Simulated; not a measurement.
# The cost of calculations on TiH6O3Cl3

TiH6O3Cl3 has 13 atoms, and is taken here with a charge of −1 and with spin multiplicity 3, which need not be its ground state. A run at the PBE0-D4/def2-SVP level (157 basis functions) needed 45 s, on 4 threads of an Arm Neoverse N1.

Neighbour distances: Ti–Cl 2.28 to 2.36 Å, Ti–O 2.22 to 2.24 Å, O–H 0.97 to 0.98 Å. Single points, run with an electronic-structure code. Settings: def2-SVP (157 functions); unrestricted; no search from other starts. Each one ran with 4 threads of an Arm Neoverse N1.
- PBE-D4 (started from an earlier run): 24 s; energy −2457.89416 hartree
- B97M-V (started from an earlier run): 2.0 min; energy −2458.29330 hartree
- PBE0-D4: 45 s; energy −2458.05049 hartree

No ratio to PBE-D4 is drawn for B97M-V or PBE0-D4, because of different settings or a start from an earlier run. The highest filled level lies above zero in at least one run, where the extra charge is then held only by the finite basis.

The PBE0-D4 run was launched with `dft run in.yaml --threads 4 --pin off --events-out ev --progress --plain --max-ram 4787MiB`.

Times are wall-clock times, each measured once on a shared host, where other jobs can slow it. The times of the program are those of a development build of December 2026. The results hold for the settings shown, and need not be converged.
